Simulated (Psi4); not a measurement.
# What BLYP and CCSD cost for C2HCl2

C2HCl2 (SMILES [CH]=C(Cl)Cl) has 5 atoms, and is taken here as neutral and with spin multiplicity 2. A run at the CCSD/def2-SVP level (69 basis functions) finished in 29 s in Psi4, on 1 thread of an AMD EPYC 7R43 (Zen 3). Every run below took under five minutes.

Neighbour distances: C–Cl 1.72 to 1.80 Å, C–C 1.28 Å, C–H 1.06 Å. Single points, run with Psi4 1.11. Settings: unrestricted.

| Method | Basis | Energy (hartree) | Correlation energy (hartree) | Dipole (D) | Wall time | Hardware | Notes |
| --- | --- | --- | --- | --- | --- | --- | --- |
| BLYP | pcseg-2 (142 functions) | −997.14660 | – | 1.19 | 56 s | 1 thread, Intel Xeon Platinum 8488C (Sapphire Rapids) | also forces |
| SCAN-D3(BJ)+ATM | cc-pV(T+d)Z (152 functions) | −999.73666 | – | 1.37 | 26 s | 1 thread, Intel Xeon Platinum 8488C (Sapphire Rapids) | sfX2C; density fitting |
| HF | def2-SVP (69 functions) | −994.85791 | – | 1.70 | 4.8 s | 1 thread, AMD EPYC 7R43 (Zen 3) | also forces |
| B3LYP | 6-31G* (66 functions) | −997.07568 | – | 1.54 | 16 s | 1 thread, Intel Xeon Platinum 8488C (Sapphire Rapids) | also forces |
| PBE0 | def2-SVP (69 functions) | −996.34992 | – | 1.33 | 11 s | 1 thread, Intel Xeon 6975P-C (Granite Rapids) |  |
| ωB97X-V | 6-311+G** (110 functions) | −996.96915 | – | 1.57 | 77 s | 1 thread, Intel Xeon Platinum 8488C (Sapphire Rapids) |  |
| DSD-PBEP86 | 6-311+G** (110 functions) | −996.28503 | – | – | 28 s | 1 thread, Intel Xeon Platinum 8488C (Sapphire Rapids) | 12 frozen orbitals |
| MP2 | aug-pcseg-0 (63 functions) | −994.09600 | −0.25024 | – | 5.1 s | 1 thread, Intel Xeon Platinum 8488C (Sapphire Rapids) | 12 frozen orbitals; density fitting; density fitting for correlation; also forces |
| MP3 | 6-311+G** (110 functions) | −995.79335 | −0.54610 | – | 11 s | 1 thread, Intel Xeon Platinum 8488C (Sapphire Rapids) | 12 frozen orbitals |
| CCSD | def2-SVP (69 functions) | −995.39419 | −0.53628 | – | 29 s | 1 thread, AMD EPYC 7R43 (Zen 3) | 12 frozen orbitals |

With matching settings and hardware, DSD-PBEP86/6-311+G** took about 0.36 times as long as ωB97X-V/6-311+G**, and MP3/6-311+G** about 0.14 times. A ratio under one can come from fewer iterations or a quieter host. No ratio to ωB97X-V/6-311+G** is drawn for MP2/aug-pcseg-0 or CCSD/def2-SVP, since the runs differ in hardware or settings. ⟨S²⟩ of the unrestricted determinant reaches 0.97, against 0.75 for a pure spin state.

The CCSD/def2-SVP run was launched with `psi4 c2hcl2.in c2hcl2.out -n 1`.

Each time is the wall time of a single run on a host shared with other jobs, which makes it rough. Results belong to these settings; their convergence is not shown here.
